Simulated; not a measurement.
# Timings for C2H4NaO: PBE0 and CCSD(T)

C2H4NaO has 8 atoms, and is taken here with a charge of +1 and with spin multiplicity 1. A run at the CCSD(T)/def2-TZVP level (149 basis functions) needed 66 s, on 1 thread of an AMD EPYC (Zen 3).

Neighbour distances include: Na–O 2.23 Å, Na–C 2.74 to 2.89 Å, C–O 1.39 Å, C–C 1.33 Å. Single points, run with an electronic-structure code. Each run used 1 thread of an AMD EPYC (Zen 3).
- PBE0 (def2-TZVPD, 185 functions; also forces): 9.9 s; energy −315.71409 hartree, HOMO–LUMO gap 6.61 eV
- CCSD(T) (def2-TZVP, 149 functions; 4 frozen orbitals): 66 s; energy −315.43413 hartree, correlation energy −0.77103 hartree

No cost ratio is given, since the runs differ in settings.

The CCSD(T)/def2-TZVP run was launched with `dft run input.yaml --threads 1 --pin off --max-ram 2610MiB --events-out events.jsonl --progress --plain --runs-dir runs`.

Times are wall-clock times, each measured once on a shared host, where other jobs can slow it. The times of the program are those of a development build of December 2026. Unless noted, its times include a search for a lower state from other starts. Results belong to these settings; their convergence is not shown here.
